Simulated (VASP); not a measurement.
# The cost of calculations on PbSiCl2

The system is a slab of composition PbSiCl2. A run at the r²SCAN level (4 atoms, 12×12×1 k mesh) needed 24 min in VASP, with 1 MPI rank on an Intel Xeon.

Cell: 4 atoms, edges of 4.567, 4.567 and 34.733 Å, angles of 90°, 90° and 120°. Single points with forces and stress, run with VASP 6.6.1. Settings: a 12×12×1 k mesh; no spin polarisation.
- PBE-D3(BJ) (plane waves to 520 eV with PAW (Cl, Pb_d, Si)): 11 min with 1 MPI rank on an Intel Xeon Platinum 8559C (Emerald Rapids); no gap, largest force 0.042 eV/Å
- r²SCAN (plane waves to 440 eV with PAW (Cl, Pb_d, Si); also fields on a grid): 24 min with 1 MPI rank on an Intel Xeon; no gap, largest force 0.254 eV/Å

No cost ratio is given, since the runs differ in hardware and settings. The time of r²SCAN includes a first step with PBE, which took 6.6 min.

Each step of the r²SCAN run was launched with `mpirun -np 1 vasp_std > vasp.out`.

Times are wall-clock times, each measured once on a shared host, where other jobs can slow it. The results hold for the settings shown, and need not be converged.
